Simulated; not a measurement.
# SnS2: results and run times by method

The system is a crystal of composition SnS2. A run at the HSE06 level (12 atoms, 4×4×4 k mesh) finished in 45 s, on 8 threads of an Intel Xeon Platinum 8259CL (Cascade Lake). Every run below took under a minute.

Cell: 12 atoms, space group Fd-3m, edges of 7.324 Å, angles of 60°, 23.15 Å³ per atom. Single points with forces and stress, run with an electronic-structure code. Settings: plane waves to 420 eV with PAW (an earlier set); a 4×4×4 k mesh; no spin polarisation.
- PBEsol: 4.0 s on 4 threads of an Intel Xeon at 2.3 GHz; gap 1.08 eV, pressure 0.0 GPa, largest force 0.002 eV/Å
- HSE06: 45 s on 8 threads of an Intel Xeon Platinum 8259CL (Cascade Lake); gap 2.01 eV, pressure −0.2 GPa, largest force 0.302 eV/Å

No ratio is drawn from the two times, since the runs differ in hardware and settings. The gap is 0.93 eV wider with HSE06 than with PBEsol.

The HSE06 run was launched with `dft run input.yaml --threads 8 --pin off --max-ram 22528MiB --backend cpu --events-out ev --progress --plain --runs-dir out`.

Each time is the wall time of a single run on a shared host, where other jobs can slow it. The program was a development build of December 2026, and later builds may differ in speed. Gaps are read on the k mesh, which can miss the band edges. The results hold for the settings shown, and need not be converged.
